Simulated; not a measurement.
C2H7AlCl2O at 12 levels of theory: results, times and hardware

C2H7AlCl2O has 13 atoms, and is taken here as neutral and with spin multiplicity 1. A run at the CCSD(T)/def2-TZVPP level (317 basis functions) finished in 3.9 s, on one NVIDIA H100 GPU and 4 threads of an AMD EPYC 7R13 (Zen 3). Every run below took under ten seconds.

Neighbour distances: Al–Cl 2.08 to 2.09 Å, Al–O 1.67 Å, C–O 1.40 Å, C–H 1.09 to 1.10 Å. No bond of normal length joins CH3AlCl2O and CH4, which come within 2.47 Å. The geometry need not be a minimum. Single points, run with an electronic-structure code.

Method     Basis                       Energy (hartree)  Correlation energy (hartree)  HOMO–LUMO gap (eV)  Wall time  Hardware                                            Notes
BLYP-D4    def2-TZVPP (317 functions)  −1318.72439       –                             –                   1.7 s      1 × NVIDIA H100 + 4 threads, AMD EPYC 7R13 (Zen 3)
PBE-D4     def2-TZVPP (317 functions)  −1318.06473       –                             –                   1.5 s      1 × NVIDIA H100 + 4 threads, AMD EPYC 7R13 (Zen 3)
B97M-V     def2-TZVPP (317 functions)  −1318.45665       –                             –                   2.1 s      1 × NVIDIA H100 + 4 threads, AMD EPYC 7R13 (Zen 3)
r²SCAN-D4  def2-TZVPP (317 functions)  −1318.60187       –                             –                   1.8 s      1 × NVIDIA H100 + 4 threads, AMD EPYC 7R13 (Zen 3)
HF         STO-3G (49 functions)       −1301.12099       –                             –                   0.20 s     4 threads, AMD EPYC 7R13 (Zen 3)
B3LYP-D4   def2-TZVPP (317 functions)  −1318.84908       –                             –                   1.6 s      1 × NVIDIA H100 + 4 threads, AMD EPYC 7R13 (Zen 3)
PBE0-D4    def2-TZVPP (317 functions)  −1318.17981       –                             8.14                1.6 s      1 × NVIDIA H100 + 4 threads, AMD EPYC 7R13 (Zen 3)
ωB97M-V    def2-TZVPP (317 functions)  −1318.63772       –                             –                   2.1 s      1 × NVIDIA H100 + 4 threads, AMD EPYC 7R13 (Zen 3)
PBE-QIDH   def2-TZVPP (317 functions)  −1317.90219       –                             –                   2.1 s      1 × NVIDIA H100 + 4 threads, AMD EPYC 7R13 (Zen 3)  18 frozen orbitals
MP2        def2-QZVPP (591 functions)  −1317.07775       −1.14611                      –                   2.7 s      1 × NVIDIA H100 + 4 threads, AMD EPYC 7R13 (Zen 3)  18 frozen orbitals
RPA@PBE    def2-TZVPP (317 functions)  −1317.57055       −1.74799                      –                   2.4 s      1 × NVIDIA H100 + 4 threads, AMD EPYC 7R13 (Zen 3)  18 frozen orbitals
CCSD(T)    def2-TZVPP (317 functions)  −1317.05726       −1.16614                      –                   3.9 s      1 × NVIDIA H100 + 4 threads, AMD EPYC 7R13 (Zen 3)  18 frozen orbitals

No ratio to PBE-D4/def2-TZVPP is drawn for the higher levels, because of different settings or a GPU on a shared host.

The CCSD(T)/def2-TZVPP run was launched with:
    dft run in.yaml --threads 4 --pin off --events-out ev --progress --plain --max-ram 46080MiB --backend cuda --devices 0, --max-vram 37GiB

Each time is the wall time of a single run on a shared host, where other jobs can slow it. Other jobs may have used the GPU too. The program was a development build of December 2026, and later builds may differ in speed. Unless noted, its times include a search for a lower state from other starts. The results hold for the settings shown, and need not be converged.
